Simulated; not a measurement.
# How long does HSE06 take for CuSi26C27?

The system is a supercell of composition CuSi26C27. A run at the HSE06 level (54 atoms, 1×1×1 shifted k mesh) needed 2.2 min, on 8 threads of an AMD EPYC 7R43 (Zen 3), building on an earlier run.

Cell: 54 atoms, edges of 9.291 Å, angles of 60°, 10.50 Å³ per atom. Single points with forces, run with an electronic-structure code. Settings: spin-polarised; total moment held. Each one ran with 8 threads of an AMD EPYC 7R43 (Zen 3).
- r²SCAN (plane waves to 500 eV with PAW (an earlier set); 2×2×2 shifted mesh): 55 s; no gap, largest force 0.278 eV/Å, net moment 1.00 μB
- HSE06 (plane waves to 420 eV with PAW (an earlier set); 1×1×1 shifted mesh; started from an earlier run; also populations, field gradients and analysis of states): 2.2 min; largest force 0.506 eV/Å

No ratio is drawn from the two times, since the runs differ in settings. At one k point in this cell, the results of HSE06 may be off.

The HSE06 run was launched with `dft run input.yaml --threads 8 --pin off --max-ram 18841MiB --backend cpu --events-out ev --progress --plain --runs-dir out`.

Each time is the wall time of a single run on a shared host, where other jobs can slow it. The program was a development build of December 2026, and later builds may differ in speed. With spin, its times can include a search for a lower state. The 1×1×1 mesh is coarse, and a denser one would cost more. Results belong to these settings; their convergence is not shown here.
